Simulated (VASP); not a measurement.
# Timings for Ca2PF: PBE and r²SCAN

The system is a crystal of composition Ca2PF. A run at the r²SCAN level (4 atoms, 8×8×8 k mesh) finished in 32 min in VASP, with 1 MPI rank on an AMD EPYC 7R43 (Zen 3).

Starting cell: 4 atoms, space group R-3m, edges of 6.541 Å, angles of 33.4°, 18.85 Å³ per atom. Relaxation of cell and atoms, computed with VASP 6.6.1. Settings: plane waves to 600 eV with PAW (Ca_sv, F, P); a 6×6×6 k mesh; no spin polarisation. PBE took 20 min with 1 MPI rank on an Intel Xeon. Result: relaxed volume 21.52 Å³/atom, gap 1.21 eV.

Another cell: 4 atoms, space group R-3m, edges of 6.249 Å, angles of 38.1°, 20.87 Å³ per atom. Single point with forces and stress, computed with VASP 6.6.1. Settings: plane waves to 520 eV with PAW (Ca_sv, F, P); an 8×8×8 k mesh; no spin polarisation. r²SCAN took 32 min with 1 MPI rank on an AMD EPYC 7R43 (Zen 3). Result: gap 1.68 eV, pressure 0.2 GPa, largest force 0.038 eV/Å.

The time of r²SCAN includes a first step with PBE, which took 7.3 min.

Each step of the r²SCAN run was launched with `mpirun -np 1 vasp_std > vasp.out`.

Each time is the wall time of a single run on a host shared with other jobs, which makes it rough. Gaps are read on the k mesh, which can miss the band edges. The results hold for the settings shown, and need not be converged.
